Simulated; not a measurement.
# The cost of calculations on Co2H4O4

Co2H4O4 has 10 atoms, and is taken here as neutral and with spin multiplicity 7, which need not be its ground state. A run at the CCSD(T)/def2-SVP level (138 basis functions) finished in 16 min, on 4 threads of an Arm Neoverse V2, building on an earlier run.

Neighbour distances: Co–Co 2.94 Å, Co–O 1.76 to 1.93 Å, O–H 0.96 Å. Single points, computed with an electronic-structure code. Settings: unrestricted; no search from other starts. Hardware for each run: 4 threads of an Arm Neoverse V2.

| Method | Basis | Energy (hartree) | Correlation energy (hartree) | Dipole (D) | Wall time | Notes |
| --- | --- | --- | --- | --- | --- | --- |
| PBE-D4 | def2-TZVP (238 functions) | −3068.36105 | – | 0.03 | 20 s | started from an earlier run; also forces |
| r²SCAN-D4 | def2-TZVP (238 functions) | −3068.97942 | – | – | 51 s | started from an earlier run |
| HF | 6-31G (98 functions) | −3064.32228 | – | – | 6.0 s |  |
| HSE06-D4 | def2-TZVP (238 functions) | −3068.33430 | – | – | 39 s | started from an earlier run |
| PBE0-D4 | def2-TZVP (238 functions) | −3068.35884 | – | – | 44 s | started from an earlier run |
| r²SCAN0-D4 | def2-TZVP (238 functions) | −3068.84535 | – | – | 1.8 min | started from an earlier run |
| MP2 | def2-TZVP (238 functions) | −3066.83255 | −1.94176 | – | 33 s | 14 frozen orbitals; started from an earlier run |
| RPA@PBE | def2-TZVP (238 functions) | −3067.57219 | −3.07353 | – | 17 s | 14 frozen orbitals; started from an earlier run |
| CCSD(T) | def2-SVP (138 functions) | −3065.54737 | −1.40285 | – | 16 min | 14 frozen orbitals; started from an earlier run |

No ratio to PBE-D4/def2-TZVP is drawn for the higher levels, since the runs differ in settings. The T1 diagnostic reaches 0.072, so coupled cluster is less dependable here than usual.

The CCSD(T)/def2-SVP run was launched with `dft run in.yaml --threads 4 --pin off --events-out ev --progress --plain --max-ram 4787MiB`.

Times are wall-clock times, each measured once on a host shared with other jobs, which makes it rough. The times of the program are those of a development build of December 2026. Results belong to these settings; their convergence is not shown here.
